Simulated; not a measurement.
# What PBE and r²SCAN cost for CdSn2Te4

The system is a crystal of composition CdSn2Te4. A relaxation of cell and atoms at the r²SCAN level (7 atoms, 3×3×3 k mesh) finished in 5.9 min, on 1 thread of an Arm Neoverse V2. Every run below took under ten minutes.

Starting cell: 7 atoms, space group I-4, edges of 6.249, 6.249 and 7.650 Å, angles of 65.9°, 65.9° and 90°, 34.84 Å³ per atom. Relaxation of cell and atoms, run with an electronic-structure code. Settings: plane waves to 500 eV with PAW; a 3×3×3 k mesh; no spin polarisation. r²SCAN took 5.9 min on 1 thread of an Arm Neoverse V2. Result: relaxed volume 37.50 Å³/atom, no gap.

Another cell: 7 atoms, space group I-4, edges of 6.269, 6.269 and 7.520 Å, angles of 65.4°, 65.4° and 90°, 34.10 Å³ per atom. Single point with forces and stress, computed with an electronic-structure code. Settings: plane waves to 420 eV with PAW; a 3×3×3 k mesh; no spin polarisation. PBE took 15 s on 1 thread of an Arm Neoverse V1. Result: no gap, pressure 11.1 GPa, largest force 2.484 eV/Å.

The forces show that the atoms are well away from equilibrium.

The r²SCAN run was launched with `dft run input.yaml --threads 1 --pin off --max-ram 2560MiB --backend cpu --events-out ev --progress --plain --runs-dir out`.

Each time is the wall time of a single run on a shared host, where other jobs can slow it. The program was a development build of December 2026, and later builds may differ in speed. The results hold for the settings shown, and need not be converged.
